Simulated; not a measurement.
# The cost of calculations on BaZn3Te4

The system is a crystal of composition BaZn3Te4. A run at the r²SCAN level (8 atoms, 6×6×6 k mesh) finished in 46 s, on 2 threads of an Arm Neoverse V2. Every run below took under a minute.

Cell: 8 atoms, space group I4/mmm, edges of 7.351 Å, angles of 127.5°, 127.5° and 77.5°, 30.34 Å³ per atom. Single points with forces, stress and bands on a path, computed with an electronic-structure code. Settings: a 6×6×6 k mesh; no spin polarisation. Each one ran with 2 threads of an Arm Neoverse V2.
- PBE (plane waves to 420 eV with PAW): 22 s; no gap, pressure 0.7 GPa, largest force 0.090 eV/Å
- r²SCAN (plane waves to 500 eV with PAW): 46 s; no gap, pressure 0.0 GPa, largest force 0.003 eV/Å

No cost ratio is given, since the runs differ in settings.

The r²SCAN run was launched with `dft run input.yaml --threads 2 --pin off --max-ram 3686MiB --backend cpu --events-out ev --progress --plain --runs-dir out`.

Times are wall-clock times, each measured once on a host shared with other jobs, which makes it rough. The times of the program are those of a development build of December 2026. Results belong to these settings; their convergence is not shown here.
